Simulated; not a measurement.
C2H6CdSe: results and run times by method

C2H6CdSe has 10 atoms, and is taken here as neutral and with spin multiplicity 1. A run at the CCSD(T)/def2-SVP level (121 basis functions) took 36 s, on 4 threads of an Intel Xeon at 2.5 GHz, building on an earlier run. Every run below took under a minute.

Neighbour distances: Cd–Se 2.49 Å, Cd–C 2.13 Å, C–Se 1.99 Å, C–H 1.11 Å. Single points, run with an electronic-structure code. Settings: no search from other starts; core potential; started from an earlier run. Each run used 4 threads of an Intel Xeon at 2.5 GHz.

Method     Basis                      Energy (hartree)  Correlation energy (hartree)  HOMO–LUMO gap (eV)  Dipole (D)  Wall time  Notes
BLYP-D4    def2-TZVP (186 functions)  −2649.15554       –                             3.44                –           4.2 s
PBE-D4     def2-TZVP (186 functions)  −2648.72880       –                             3.55                –           3.0 s
r²SCAN-D4  def2-TZVP (186 functions)  −2649.19050       –                             4.03                1.94        7.0 s      also forces
HF         def2-TZVP (186 functions)  −2645.98108       –                             10.16               –           6.0 s
B3LYP-D4   def2-TZVP (186 functions)  −2649.30611       –                             4.87                –           6.0 s
HSE06-D4   def2-TZVP (186 functions)  −2648.80532       –                             4.59                –           5.5 s
PBE0-D4    def2-TZVP (186 functions)  −2648.80873       –                             5.35                –           5.5 s
B2PLYP     def2-TZVP (186 functions)  −2648.58554       –                             –                   –           10 s       11 frozen orbitals
MP2        def2-TZVP (186 functions)  −2647.11381       −1.13271                      –                   –           8.0 s      11 frozen orbitals
RPA@PBE    def2-TZVP (186 functions)  −2647.58953       −1.66730                      –                   –           10 s       11 frozen orbitals
CCSD(T)    def2-SVP (121 functions)   −2646.51262       −0.95319                      –                   –           36 s       11 frozen orbitals

No ratio to PBE-D4/def2-TZVP is drawn for the higher levels, because of different settings or a start from an earlier run.

The CCSD(T)/def2-SVP run was launched with:
    dft run in.yaml --threads 4 --pin off --events-out ev --progress --plain --max-ram 3916MiB

Each time is the wall time of a single run on a shared host, where other jobs can slow it. The program was a development build of December 2026, and later builds may differ in speed. The results hold for the settings shown, and need not be converged.
